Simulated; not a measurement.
The cost of calculations on C2HBrClF3

C2HBrClF3 (SMILES FC(Cl)C(F)(F)Br) has 8 atoms, and is taken here as neutral and with spin multiplicity 3, which need not be its ground state. A run at the CCSD/cc-pVDZ level (120 basis functions) needed 6.4 min, on 1 thread of an Intel Xeon 6975P-C (Granite Rapids). Every run below took under ten minutes.

Neighbour distances include: C–Br 1.94 Å, C–Cl 1.75 Å, C–F 1.33 to 1.35 Å, C–C 1.54 Å. Single points, computed with an electronic-structure code. Settings: cc-pVDZ (120 functions); unrestricted. Each run used 1 thread of an Intel Xeon 6975P-C (Granite Rapids).

Method  Energy (hartree)  Correlation energy (hartree)  Wall time  Notes
PBE     −3409.51398       –                             30 s
SVWN5   −3402.85326       –                             27 s
r²SCAN  −3410.25430       –                             76 s
HF      −3406.31104       –                             34 s
B3LYP   −3410.48882       –                             69 s
BHLYP   −3410.28981       –                             37 s
PBE0    −3409.64202       –                             51 s
MP2     −3407.37002       −1.05898                      71 s       19 frozen orbitals
CCSD    −3407.41085       −1.09981                      6.4 min    19 frozen orbitals

No ratio to PBE is drawn for the higher levels, because of different settings or searches for a lower state. MP2 gives 96 % of the correlation energy of CCSD.

The CCSD run was launched with:
    dft run run.yaml --threads 1 --pin off --max-ram 3480MiB --events-out events.jsonl --progress --plain --runs-dir runs

Each time is the wall time of a single run on a host shared with other jobs, which makes it rough. The times of the program are those of a development build of December 2026. Unless noted, its times include a search for a lower state from other starts. Results belong to these settings; their convergence is not shown here.
